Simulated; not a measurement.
# Timings for C2H8O2Ti: HF and r²SCAN

C2H8O2Ti has 13 atoms, and is taken here as neutral and with spin multiplicity 1. A run at the r²SCAN-D4/def2-SVP level (127 basis functions) finished in 3.9 s, on 2 threads of an Arm Neoverse V1. Every run below took under ten seconds.

Neighbour distances include: Ti–O 2.18 to 2.46 Å, Ti–C 2.05 Å, C–O 1.43 to 1.46 Å, C–C 1.52 Å. Single points, run with an electronic-structure code. Each one ran with 2 threads of an Arm Neoverse V1.

| Method | Basis | Energy (hartree) | HOMO–LUMO gap (eV) | Wall time | Notes |
| --- | --- | --- | --- | --- | --- |
| r²SCAN-D4 | def2-SVP (127 functions) | −1080.40789 | 2.86 | 3.9 s | no search from other starts |
| HF | STO-3G (46 functions) | −1066.94377 | – | 0.34 s |  |

No ratio is drawn from the two times, since the runs differ in settings.

The r²SCAN-D4/def2-SVP run was launched with `dft run input.yaml --threads 2 --pin off --max-ram 6090MiB --events-out events.jsonl --progress --plain --runs-dir runs`.

Each time is the wall time of a single run on a host shared with other jobs, which makes it rough. The program was a development build of December 2026, and later builds may differ in speed. Unless noted, its times include a search for a lower state from other starts. Results belong to these settings; their convergence is not shown here.
